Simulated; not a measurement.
# How long does CCSDT(Q) take for CH3Ge?

CH3Ge has 5 atoms, and is taken here as neutral and with spin multiplicity 4, which need not be its ground state. A run at the CCSDT(Q)/cc-pVTZ level (115 basis functions) took 39 s, on one NVIDIA H100 GPU and 2 threads of an AMD EPYC 7R13 (Zen 3). Every run below took under a minute.

Neighbour distances: Ge–C 1.98 Å, Ge–H 1.54 Å. Single points, computed with an electronic-structure code. Settings: unrestricted.

| Method | Basis | Energy (hartree) | Correlation energy (hartree) | Wall time | Hardware | Notes |
| --- | --- | --- | --- | --- | --- | --- |
| BLYP | cc-pVTZ (115 functions) | −2116.76227 | – | 13 s | 1 × NVIDIA H100 + 2 threads, AMD EPYC 7R13 (Zen 3) |  |
| PBE | cc-pVTZ (115 functions) | −2116.35193 | – | 16 s | 1 × NVIDIA H100 + 2 threads, AMD EPYC 7R13 (Zen 3) |  |
| r²SCAN | cc-pVTZ (115 functions) | −2116.70607 | – | 15 s | 1 × NVIDIA H100 + 2 threads, AMD EPYC 7R13 (Zen 3) |  |
| HF | cc-pVTZ (115 functions) | −2114.87732 | – | 2.2 s | 1 thread, AMD EPYC 7R13 (Zen 3) |  |
| B3LYP | cc-pVTZ (115 functions) | −2116.78073 | – | 17 s | 1 × NVIDIA H100 + 2 threads, AMD EPYC 7R13 (Zen 3) |  |
| PBE0 | cc-pVTZ (115 functions) | −2116.41946 | – | 15 s | 1 × NVIDIA H100 + 2 threads, AMD EPYC 7R13 (Zen 3) |  |
| ωB97M-V | cc-pVTZ (115 functions) | −2116.58730 | – | 16 s | 1 × NVIDIA H100 + 2 threads, AMD EPYC 7R13 (Zen 3) |  |
| B2PLYP | cc-pVTZ (115 functions) | −2116.27845 | – | 16 s | 1 × NVIDIA H100 + 2 threads, AMD EPYC 7R13 (Zen 3) | 15 frozen orbitals |
| MP2 | cc-pVDZ (56 functions) | −2114.95181 | −0.15593 | 1.1 s | 1 thread, Intel Xeon 6975P-C (Granite Rapids) | 15 frozen orbitals; also forces |
| RPA@PBE | cc-pVTZ (115 functions) | −2115.26145 | −0.42370 | 18 s | 1 × NVIDIA H100 + 2 threads, AMD EPYC 7R13 (Zen 3) | 15 frozen orbitals |
| CCSD(T) | cc-pVTZ (115 functions) | −2115.11779 | −0.24045 | 14 s | 1 × NVIDIA H100 + 2 threads, AMD EPYC 7R13 (Zen 3) | 15 frozen orbitals |
| CCSDT(Q) | cc-pVTZ (115 functions) | −2115.11932 | −0.24197 | 39 s | 1 × NVIDIA H100 + 2 threads, AMD EPYC 7R13 (Zen 3) | 15 frozen orbitals |

No ratio to PBE/cc-pVTZ is drawn for the higher levels, because of different hardware or settings or searches for a lower state. CCSDT(Q)/cc-pVTZ lies 1.53 millihartree below CCSD(T)/cc-pVTZ. A busy host probably lengthened several of these runs.

The CCSDT(Q)/cc-pVTZ run was launched with `dft run in.yaml --threads 2 --pin off --events-out ev --progress --plain --max-ram 24576MiB --backend cuda --devices 0, --max-vram 18GiB`.

Each time is the wall time of a single run on a host shared with other jobs, which makes it rough. Other jobs may have used the GPU too. The times of the program are those of a development build of December 2026. Unless noted, its times include a search for a lower state from other starts. Results belong to these settings; their convergence is not shown here.
